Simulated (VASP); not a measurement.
# PaPd at 2 levels of theory: results, times and hardware

The system is a crystal of composition PaPd. A run at the HSE06 level (2 atoms, 6×6×6 k mesh) needed 42 min in VASP, with 4 MPI ranks on an Intel Xeon 6975P-C (Granite Rapids).

Cell: 2 atoms, space group Pm-3m, edges of 3.598 Å, angles of 90°, 23.29 Å³ per atom. Single points with populations, computed with VASP 6.6.1. Settings: a 6×6×6 k mesh; spin-polarised.

| Method | Basis | Gap (eV) | Pressure (GPa) | Net moment (μB) | Wall time | Hardware | Notes |
| --- | --- | --- | --- | --- | --- | --- | --- |
| PBE+U | PAW (Pa, Pd), 500 eV | none | −8.1 | 0.19 | 2.4 min | 1 MPI rank, Intel Xeon | U = 3 eV on Pa; symmetry off |
| HSE06 | PAW (Pa, Pd), 400 eV | none | −11.6 | 0.67 | 42 min | 4 MPI ranks, Intel Xeon 6975P-C (Granite Rapids) |  |

No ratio is drawn from the two times, since the runs differ in hardware and settings. The time of HSE06 includes a first step with PBE, which took 7.4 s.

Each step of the HSE06 run was launched with `mpirun -np 4 vasp_std > vasp.out`.

Each time is the wall time of a single run on a shared host, where other jobs can slow it. The results hold for the settings shown, and need not be converged.
